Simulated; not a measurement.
# The cost of calculations on SiAsH3

SiAsH3 has 5 atoms, and is taken here with a charge of +1 and with spin multiplicity 2. A run at the CCSDT(Q)/cc-pVTZ level (119 basis functions) took 71 s, on one NVIDIA H100 GPU and 2 threads of an AMD EPYC 7R13 (Zen 3). Every run below took under five minutes.

Neighbour distances: Si–As 2.36 Å, Si–H 1.49 Å. Single points, run with an electronic-structure code. Settings: cc-pVTZ (119 functions).

| Method | Energy (hartree) | Correlation energy (hartree) | Wall time | Hardware | Notes |
| --- | --- | --- | --- | --- | --- |
| PBE | −2526.35039 | – | 7.0 s | 1 × NVIDIA H100 + 2 threads, AMD EPYC 7R13 (Zen 3) | unrestricted |
| r²SCAN | −2526.79892 | – | 10 s | 1 × NVIDIA H100 + 2 threads, AMD EPYC 7R13 (Zen 3) | unrestricted |
| HF | −2524.60621 | – | 23 s | 1 thread, AMD EPYC 7R13 (Zen 3) | unrestricted |
| B3LYP | −2526.90898 | – | 6.5 s | 1 × NVIDIA H100 + 2 threads, AMD EPYC 7R13 (Zen 3) | unrestricted |
| PBE0 | −2526.44319 | – | 4.5 s | 1 × NVIDIA H100 + 2 threads, AMD EPYC 7R13 (Zen 3) | unrestricted |
| ωB97M-V | −2526.68711 | – | 19 s | 1 × NVIDIA H100 + 2 threads, AMD EPYC 7R13 (Zen 3) | unrestricted |
| B2PLYP | −2526.30516 | – | 7.0 s | 1 × NVIDIA H100 + 2 threads, AMD EPYC 7R13 (Zen 3) | 19 frozen orbitals; unrestricted |
| RPA@PBE | −2525.00276 | −0.44733 | 14 s | 1 × NVIDIA H100 + 2 threads, AMD EPYC 7R13 (Zen 3) | 19 frozen orbitals; unrestricted |
| CCSD(T) | −2524.85500 | −0.25645 | 8.5 s | 1 × NVIDIA H100 + 2 threads, AMD EPYC 7R13 (Zen 3) | 19 frozen orbitals; restricted open-shell |
| CCSDT(Q) | −2524.85697 | −0.25842 | 71 s | 1 × NVIDIA H100 + 2 threads, AMD EPYC 7R13 (Zen 3) | 19 frozen orbitals; restricted open-shell |

No ratio to PBE is drawn for the higher levels, because of different settings or searches for a lower state. ⟨S²⟩ of the unrestricted determinant reaches 1.18, against 0.75 for a pure spin state. CCSDT(Q) lies 1.97 millihartree below CCSD(T).

The CCSDT(Q) run was launched with `dft run in.yaml --threads 2 --pin off --events-out ev --progress --plain --max-ram 24576MiB --backend cuda --devices 0, --max-vram 18GiB`.

Times are wall-clock times, each measured once on a host shared with other jobs, which makes it rough. Other jobs may have used the GPU too. The program was a development build of December 2026, and later builds may differ in speed. Unless noted, its times include a search for a lower state from other starts. The results hold for the settings shown, and need not be converged.
